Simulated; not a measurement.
# TaSiH4OCl5: results and run times by method

TaSiH4OCl5 has 12 atoms, and is taken here as neutral and with spin multiplicity 1. A run at the CCSD(T)/def2-TZVPP level took 22 s, on one NVIDIA H100 GPU and 2 threads of an AMD EPYC 7R13 (Zen 3). Every run below took under a minute.

Neighbour distances include: Ta–Cl 2.27 to 2.35 Å, Ta–O 2.25 Å, Si–O 1.73 Å, Si–H 1.48 to 1.49 Å. Single points, run with an electronic-structure code. Settings: def2-TZVPP; core potential.

| Method | Energy (hartree) | Dipole (D) | Wall time | Hardware | Notes |
| --- | --- | --- | --- | --- | --- |
| LDA | −2716.39360 | 3.80 | 2.3 s | 8 threads, Intel Xeon 6975P-C (Granite Rapids) | also forces |
| PBE-D4 | −2724.51015 | 3.75 | 2.7 s | 8 threads, Intel Xeon 6975P-C (Granite Rapids) | also forces |
| B97M-V | −2724.95920 | 3.74 | 8.7 s | 8 threads, Intel Xeon 6975P-C (Granite Rapids) | also forces |
| r²SCAN-D4 | −2725.46806 | 3.89 | 4.7 s | 8 threads, Intel Xeon 6975P-C (Granite Rapids) | also forces |
| B3LYP-D4 | −2725.77276 | 3.92 | 7.0 s | 8 threads, Intel Xeon 6975P-C (Granite Rapids) | also forces |
| PBE0-D4 | −2724.67303 | 3.95 | 7.1 s | 8 threads, Intel Xeon 6975P-C (Granite Rapids) | also forces |
| ωB97M-V | −2725.38756 | 3.95 | 13 s | 8 threads, Intel Xeon 6975P-C (Granite Rapids) | also forces |
| PBE-QIDH | −2724.05602 | – | 7.5 s | 8 threads, Intel Xeon 6975P-C (Granite Rapids) |  |
| MP2 | −2722.20947 | – | 7.0 s | 8 threads, Intel Xeon 6975P-C (Granite Rapids) |  |
| CCSD(T) | −2722.35419 | – | 22 s | 1 × NVIDIA H100 + 2 threads, AMD EPYC 7R13 (Zen 3) |  |

On like hardware and at like settings, r²SCAN-D4 took about 1.7 times as long as PBE-D4, and ωB97M-V about 4.6 times. No ratio to PBE-D4 is drawn for PBE-QIDH, MP2 or CCSD(T), since the runs differ in hardware or settings.

The MP2 run was launched with `dft run input.yaml --threads 8 --pin off --max-ram 18432MiB --backend cpu --events-out ev --progress --plain --runs-dir out`.

Each time is the wall time of a single run on a host shared with other jobs, which makes it rough. Other jobs may have used the GPU too. The times of the program are those of a development build of December 2026. Unless noted, its times include a search for a lower state from other starts. Results belong to these settings; their convergence is not shown here.
